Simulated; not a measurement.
# What LDA and CAM-B3LYP cost for AlSi2H6OCl

AlSi2H6OCl has 11 atoms, and is taken here as neutral and with spin multiplicity 3, which need not be its ground state. A run at the CAM-B3LYP-D3(BJ)/STO-3G level (47 basis functions) needed 1.1 s, on 4 threads of an AMD EPYC 7B13 (Zen 3). Every run below took under ten seconds.

Neighbour distances include: Si–Cl 2.23 Å, Al–Cl 2.44 Å, Si–Si 2.34 Å, Al–Si 2.40 Å. Single points, run with an electronic-structure code. Settings: unrestricted. Each run used 4 threads of an AMD EPYC 7B13 (Zen 3).

| Method | Basis | Energy (hartree) | Wall time | Notes |
| --- | --- | --- | --- | --- |
| LDA | cc-pVTZ (250 functions) | −1355.03009 | 9.5 s | no search from other starts |
| CAM-B3LYP-D3(BJ) | STO-3G (47 functions) | −1344.48864 | 1.1 s |  |

No cost ratio is given, since the runs differ in settings.

The CAM-B3LYP-D3(BJ)/STO-3G run was launched with `dft run in.yaml --threads 4 --pin off --events-out ev --progress --plain --max-ram 10444MiB`.

Each time is the wall time of a single run on a host shared with other jobs, which makes it rough. The times of the program are those of a development build of December 2026. Unless noted, its times include a search for a lower state from other starts. Results belong to these settings; their convergence is not shown here.
